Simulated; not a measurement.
# What PBE and HSE06 cost for ZrAl15O24

The system is a supercell of composition ZrAl15O24 with a charge of −1 per cell. A run at the HSE06 level (40 atoms, 1×1×1 shifted k mesh) took 25 s, on 8 threads of an Arm Neoverse V2, building on an earlier run.

Cell: 40 atoms, edges of 5.181, 10.361 and 10.361 Å, angles of 55.3°, 8.76 Å³ per atom. Single points with forces, computed with an electronic-structure code. Settings: a 1×1×1 shifted k mesh; no spin polarisation. Hardware for each run: 8 threads of an Arm Neoverse V2.

| Method | Basis | Gap (eV) | Largest force (eV/Å) | Wall time | Notes |
| --- | --- | --- | --- | --- | --- |
| PBE | PAW (an earlier set), 550 eV | 1.30 | 0.011 | 3.1 s |  |
| r²SCAN | PAW (an earlier set), 500 eV | 1.63 | 0.256 | 4.3 s |  |
| HSE06 | PAW (an earlier set), 420 eV | 2.60 | 0.181 | 25 s | started from an earlier run; also populations and analysis of states |

No ratio to PBE is drawn for r²SCAN or HSE06, since the runs differ in settings.

The HSE06 run was launched with `dft run input.yaml --threads 8 --pin off --max-ram 18841MiB --backend cpu --events-out ev --progress --plain --runs-dir out`.

Times are wall-clock times, each measured once on a shared host, where other jobs can slow it. The program was a development build of December 2026, and later builds may differ in speed. Gaps lie between the cell's highest filled and lowest empty level on the k mesh. The 1×1×1 mesh is coarse, and a denser one would cost more. The results hold for the settings shown, and need not be converged.
